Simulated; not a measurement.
# How long does PBE0 take for C6H6N2?

C6H6N2 (SMILES C#Cc1cnc(C)[nH]1) has 14 atoms, and is taken here as neutral and with spin multiplicity 3, which need not be its ground state. A run at the PBE0/def2-SVPD level (208 basis functions) needed 17 s, on 2 threads of an Arm Neoverse V1. Every run below took under a minute.

Neighbour distances: C–N 1.32 to 1.39 Å, C–C 1.22 to 1.49 Å, N–H 1.01 Å, C–H 1.07 to 1.10 Å. Single point, run with an electronic-structure code. Settings: def2-SVPD (208 functions); unrestricted. PBE0 took 17 s on 2 threads of an Arm Neoverse V1. Result: energy −340.93619 hartree.

Another geometry was used too. Neighbour distances: C–N 1.31 to 1.38 Å, C–C 1.20 to 1.48 Å, N–H 1.01 Å, C–H 1.05 to 1.09 Å. Single point, computed with an electronic-structure code. Settings: def2-SVP (142 functions); unrestricted; no search from other starts. r²SCAN-D4 took 9.3 s on 2 threads of an Arm Neoverse V1. Result: energy −341.11625 hartree.

The PBE0/def2-SVPD run was launched with `dft run input.yaml --threads 2 --pin off --max-ram 5220MiB --events-out events.jsonl --progress --plain --runs-dir runs`.

Each time is the wall time of a single run on a shared host, where other jobs can slow it. The times of the program are those of a development build of December 2026. Unless noted, its times include a search for a lower state from other starts. The results hold for the settings shown, and need not be converged.
